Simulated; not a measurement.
# The cost of calculations on CH6AlSi2

CH6AlSi2 (SMILES C1[SiH+][AlH][SiH2]1) has 10 atoms, and is taken here with a charge of +1 and with spin multiplicity 1. A run at the r²SCAN-D4/def2-SVP level (98 basis functions) took 2.7 s, on 1 thread of an Intel Xeon at 2.7 GHz.

Neighbour distances include: Al–Si 2.46 to 2.54 Å, Si–C 1.91 to 1.99 Å, Si–H 1.47 to 1.48 Å, Al–H 1.57 Å. Single points, run with an electronic-structure code. Hardware for each run: 1 thread of an Intel Xeon at 2.7 GHz.

| Method | Basis | Energy (hartree) | HOMO–LUMO gap (eV) | Wall time | Notes |
| --- | --- | --- | --- | --- | --- |
| r²SCAN-D4 | def2-SVP (98 functions) | −862.39593 | 1.63 | 2.7 s | no search from other starts |
| HF | STO-3G (38 functions) | −850.93012 | – | 0.32 s |  |

No ratio is drawn from the two times, since the runs differ in settings.

The r²SCAN-D4/def2-SVP run was launched with `dft run input.yaml --threads 1 --pin off --max-ram 2610MiB --events-out events.jsonl --progress --plain --runs-dir runs`.

Each time is the wall time of a single run on a host shared with other jobs, which makes it rough. The program was a development build of December 2026, and later builds may differ in speed. Unless noted, its times include a search for a lower state from other starts. Results belong to these settings; their convergence is not shown here.
